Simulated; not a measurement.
# C6H6O3 at 8 levels of theory: results, times and hardware

C6H6O3 has 15 atoms, and is taken here with a charge of +1 and with spin multiplicity 2. A run at the CCSD(T)/def2-TZVPP level (363 basis functions) took 4.2 min, on one NVIDIA H100 GPU and 2 threads of an AMD EPYC 7R13 (Zen 3).

Neighbour distances: C–O 1.35 to 1.37 Å, C–C 1.38 to 1.40 Å, O–H 0.96 Å, C–H 1.08 to 1.09 Å. Single points, run with an electronic-structure code. Settings: unrestricted. Hardware for each run: one NVIDIA H100 GPU and 2 threads of an AMD EPYC 7R13 (Zen 3).

| Method | Basis | Energy (hartree) | Correlation energy (hartree) | Wall time | Notes |
| --- | --- | --- | --- | --- | --- |
| PBE-D4 | def2-TZVPP (363 functions) | −457.31970 | – | 6.0 s |  |
| r²SCAN-D4 | def2-TZVPP (363 functions) | −457.59357 | – | 9.0 s |  |
| B3LYP-D4 | def2-TZVPP (363 functions) | −457.84593 | – | 9.0 s |  |
| PBE0-D4 | def2-TZVPP (363 functions) | −457.32318 | – | 8.0 s |  |
| ωB97M-V | def2-TZVPP (363 functions) | −457.67019 | – | 9.5 s |  |
| B2PLYP | def2-TZVPP (363 functions) | −457.47291 | – | 9.5 s | 9 frozen orbitals |
| MP2 | def2-QZVPP (693 functions) | −456.94194 | −1.70922 | 22 s | 9 frozen orbitals |
| CCSD(T) | def2-TZVPP (363 functions) | −456.91843 | −1.70530 | 4.2 min | 9 frozen orbitals |

No ratio to PBE-D4/def2-TZVPP is drawn for the higher levels, because of different settings or searches for a lower state.

The CCSD(T)/def2-TZVPP run was launched with `dft run in.yaml --threads 2 --pin off --events-out ev --progress --plain --max-ram 32768MiB --backend cuda --devices 0, --max-vram 18GiB`.

Times are wall-clock times, each measured once on a shared host, where other jobs can slow it. Other jobs may have used the GPU too. The times of the program are those of a development build of December 2026. Unless noted, its times include a search for a lower state from other starts. Results belong to these settings; their convergence is not shown here.
